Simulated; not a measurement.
# Timings for C2H6OSi2: PBE, CCSD(T) and more

C2H6OSi2 has 11 atoms, and is taken here as neutral and with spin multiplicity 1. A run at the CCSD(T)/def2-TZVPP level (261 basis functions) took 2.3 min, on 4 threads of an Arm Neoverse V1. Every run below took under five minutes.

Neighbour distances include: Si–O 1.72 Å, Si–C 1.83 to 2.13 Å, C–O 1.37 Å, C–C 1.35 Å. Single points, run with an electronic-structure code. Each one ran with 4 threads of an Arm Neoverse V1.

| Method | Basis | Energy (hartree) | Correlation energy (hartree) | HOMO–LUMO gap (eV) | Dipole (D) | Wall time | Notes |
| --- | --- | --- | --- | --- | --- | --- | --- |
| PBE-D4 | def2-TZVPP (261 functions) | −733.61531 | – | 4.55 | 0.47 | 2.6 s | also forces |
| r²SCAN-D4 | def2-TZVPP (261 functions) | −733.96037 | – | 4.97 | 0.47 | 5.5 s | also forces |
| B3LYP-D4 | def2-TZVPP (261 functions) | −734.15637 | – | 6.26 | 0.49 | 5.5 s | also forces |
| PBE0-D4 | def2-TZVPP (261 functions) | −733.68041 | – | 6.71 | – | 3.2 s |  |
| ωB97X-V | def2-TZVPP (261 functions) | −733.95707 | – | 11.05 | – | 8.5 s |  |
| B2PLYP | def2-TZVPP (261 functions) | −733.73399 | – | – | – | 6.0 s | 13 frozen orbitals |
| MP2 | def2-QZVPP (491 functions) | −732.90230 | −0.84570 | – | – | 23 s | 13 frozen orbitals |
| CCSD(T) | def2-TZVPP (261 functions) | −732.89955 | −0.86824 | – | – | 2.3 min | 13 frozen orbitals |

On like hardware and at like settings, r²SCAN-D4/def2-TZVPP took about 2.1 times as long as PBE-D4/def2-TZVPP, and B3LYP-D4/def2-TZVPP about 2.1 times. No ratio to PBE-D4/def2-TZVPP is drawn for the other higher levels, since the runs differ in settings.

The CCSD(T)/def2-TZVPP run was launched with `dft run in.yaml --threads 4 --pin off --events-out ev --progress --plain --max-ram 10444MiB`.

Times are wall-clock times, each measured once on a shared host, where other jobs can slow it. The program was a development build of December 2026, and later builds may differ in speed. Unless noted, its times include a search for a lower state from other starts. The results hold for the settings shown, and need not be converged.
